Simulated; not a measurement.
# How long does CCSD(T) take for SiHTeO?

SiHTeO has 4 atoms, and is taken here with a charge of +1 and with spin multiplicity 1. A run at the CCSD(T)/def2-TZVPP level (137 basis functions) finished in 12 s, on 2 threads of an Arm Neoverse V1.

Neighbour distances: Te–O 2.03 Å, Si–O 1.54 Å, Te–H 1.66 Å. Single points, computed with an electronic-structure code. Settings: def2-TZVPP (137 functions); core potential. Hardware for each run: 2 threads of an Arm Neoverse V1.
- PBE-D4: 1.4 s; energy −632.88192 hartree
- r²SCAN-D4: 3.2 s; energy −633.14279 hartree
- B3LYP-D4: 1.9 s; energy −633.22597 hartree
- PBE0-D4: 1.9 s; energy −632.91413 hartree, HOMO–LUMO gap 3.57 eV
- ωB97M-V: 6.0 s; energy −633.05157 hartree
- CCSD(T) (10 frozen orbitals): 12 s; energy −631.95650 hartree, correlation energy −0.77941 hartree

On like hardware and at like settings, r²SCAN-D4 took about 2.3 times as long as PBE-D4, ωB97M-V about 4.3 times and CCSD(T) about 8.2 times.

The CCSD(T) run was launched with `dft run in.yaml --threads 2 --pin off --events-out ev --progress --plain --max-ram 4352MiB`.

Times are wall-clock times, each measured once on a host shared with other jobs, which makes it rough. The times of the program are those of a development build of December 2026. Unless noted, its times include a search for a lower state from other starts. Results belong to these settings; their convergence is not shown here.
